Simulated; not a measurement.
The cost of calculations on C9H12O

C9H12O (SMILES CC(C)c1ccc(O)cc1) has 22 atoms, and is taken here as neutral and with spin multiplicity 3, which need not be its ground state. A run at the B3LYP-D4/def2-TZVP level (382 basis functions) needed 2.1 min, on 4 threads of an Arm Neoverse V1. Every run below took under five minutes.

Neighbour distances: C–O 1.37 Å, C–C 1.38 to 1.53 Å, O–H 0.96 Å, C–H 1.08 to 1.09 Å. Single point with forces, run with an electronic-structure code. Settings: def2-TZVP (382 functions); unrestricted. B3LYP-D4 took 2.1 min on 4 threads of an Arm Neoverse V1. Result: energy −425.46573 hartree, dipole 1.57 D.

Another geometry was used too. Neighbour distances: C–O 1.36 Å, C–C 1.38 to 1.53 Å, O–H 0.96 Å, C–H 1.08 to 1.10 Å. Single point, computed with an electronic-structure code. Settings: def2-SVP (200 functions); unrestricted; no search from other starts. r²SCAN-D4 took 8.1 s on 4 threads of an Arm Neoverse V1. Result: energy −424.71355 hartree.

The B3LYP-D4/def2-TZVP run was launched with:
    dft run input.yaml --threads 4 --pin off --max-ram 11264MiB --backend cpu --events-out ev --progress --plain --runs-dir out

Each time is the wall time of a single run on a shared host, where other jobs can slow it. The times of the program are those of a development build of December 2026. Unless noted, its times include a search for a lower state from other starts. Results belong to these settings; their convergence is not shown here.
